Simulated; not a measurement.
The cost of calculations on NaNiO2

The system is a crystal of composition NaNiO2. A relaxation of the atoms at the HSE06 level (4 atoms, 6×6×3 k mesh) finished in 1.8 min, on 8 threads of an Intel Xeon Platinum 8375C (Ice Lake).

Starting cell: 4 atoms, space group C2/m, edges of 3.011, 3.011 and 5.567 Å, angles of 107.9°, 107.9° and 56.3°, 9.83 Å³ per atom. Relaxations of the atoms, run with an electronic-structure code. Further output: populations and fields on a grid. Settings: spin-polarised.

Method  Basis        k mesh   Gap (eV)  Net moment (μB)  Wall time  Hardware
PBE     PAW, 420 eV  12×12×6  none      1.00             66 s       2 threads, Arm Neoverse V1
r²SCAN  PAW, 500 eV  12×12×6  0.18      1.00             54 s       2 threads, AMD EPYC 9R45 (Zen 5)
HSE06   PAW, 420 eV  6×6×3    –         1.00             1.8 min    8 threads, Intel Xeon Platinum 8375C (Ice Lake)

No ratio to PBE is drawn for r²SCAN or HSE06, since the runs differ in hardware and settings.

The HSE06 run was launched with:
    dft run input.yaml --threads 8 --pin off --max-ram 16384MiB --backend cpu --events-out ev --progress --plain --runs-dir out

Times are wall-clock times, each measured once on a host shared with other jobs, which makes it rough. The times of the program are those of a development build of December 2026. With spin, its times can include a search for a lower state. Gaps are read on the k mesh, which can miss the band edges. Some runs may not have reached the lowest state. Results belong to these settings; their convergence is not shown here.
